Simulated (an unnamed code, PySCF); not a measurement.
# Timings for C5H8BF: r²SCAN, CCSD(T) and more

C5H8BF (SMILES C=C(C)C=CBF) has 15 atoms, and is taken here as neutral and with spin multiplicity 1. A run at the CCSD(T)/def2-SVP level (138 basis functions) finished in 28 s in the unnamed code, on 4 threads of an Arm Neoverse V1.

Neighbour distances include: B–F 1.34 Å, C–C 1.35 to 1.50 Å, B–C 1.54 Å, C–H 1.09 to 1.10 Å. Single points, run with the unnamed code. Each run used 4 threads of an Arm Neoverse V1.

| Method | Basis | Energy (hartree) | Correlation energy (hartree) | Wall time | Notes |
| --- | --- | --- | --- | --- | --- |
| MP2 | def2-TZVPP (329 functions) | −319.42883 | −1.16106 | 10 s | 7 frozen orbitals |
| CCSD(T) | def2-SVP (138 functions) | −318.93735 | −1.03399 | 28 s | 7 frozen orbitals |

No cost ratio is given, since the runs differ in settings.

Another geometry was used too. Neighbour distances include: B–F 1.33 Å, C–C 1.34 to 1.50 Å, B–C 1.54 Å, C–H 1.08 to 1.09 Å. NMR calculation with field gradients, computed with PySCF 2.14.0 (with in-house routines). Settings: pcSseg-1 (159 functions); density fitting; PBE0. Result: mean C shielding 64.2 ppm, mean H shielding 27.12 ppm, HOMO–LUMO gap 5.15 eV.

Neighbour distances include: B–F 1.33 Å, C–C 1.34 to 1.50 Å, B–C 1.54 Å, C–H 1.08 to 1.09 Å. Single point, computed with the unnamed code. Settings: def2-SVP (138 functions); no search from other starts. r²SCAN-D4 took 1.8 s on 4 threads of an Arm Neoverse V1. Result: energy −319.63238 hartree.

The CCSD(T)/def2-SVP run was launched with `dft run input.yaml --threads 4 --pin off --max-ram 7830MiB --events-out events.jsonl --progress --plain --runs-dir runs`.

Times are wall-clock times, each measured once on a shared host, where other jobs can slow it. The unnamed code was a development build of December 2026, and later builds may differ in speed. Unless noted, its times include a search for a lower state from other starts. Results belong to these settings; their convergence is not shown here.
